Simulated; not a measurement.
Ti3Ga: results and run times by method

The system is a crystal of composition Ti3Ga. A relaxation of cell and atoms at the r²SCAN level (4 atoms, 16×16×16 k mesh) took 95 s, on 4 threads of an Arm Neoverse V1. Every run below took under five minutes.

Starting cell: 4 atoms, space group I4/mmm, edges of 5.079 Å, angles of 134.8°, 134.8° and 65.8°, 16.25 Å³ per atom. Relaxations of cell and atoms, run with an electronic-structure code. Settings: a 16×16×16 k mesh; no spin polarisation.

Method  Basis        Relaxed volume (Å³/atom)  Gap (eV)  Wall time  Hardware
PBE     PAW, 420 eV  16.42                     none      2.9 min    1 thread, Intel Xeon Platinum 8259CL (Cascade Lake)
r²SCAN  PAW, 500 eV  16.24                     none      95 s       4 threads, Arm Neoverse V1

No ratio is drawn from the two times, since the runs differ in hardware and settings.

The r²SCAN run was launched with:
    dft run input.yaml --threads 4 --pin off --max-ram 8192MiB --backend cpu --events-out ev --progress --plain --runs-dir out

Times are wall-clock times, each measured once on a host shared with other jobs, which makes it rough. The times of the program are those of a development build of December 2026. Results belong to these settings; their convergence is not shown here.
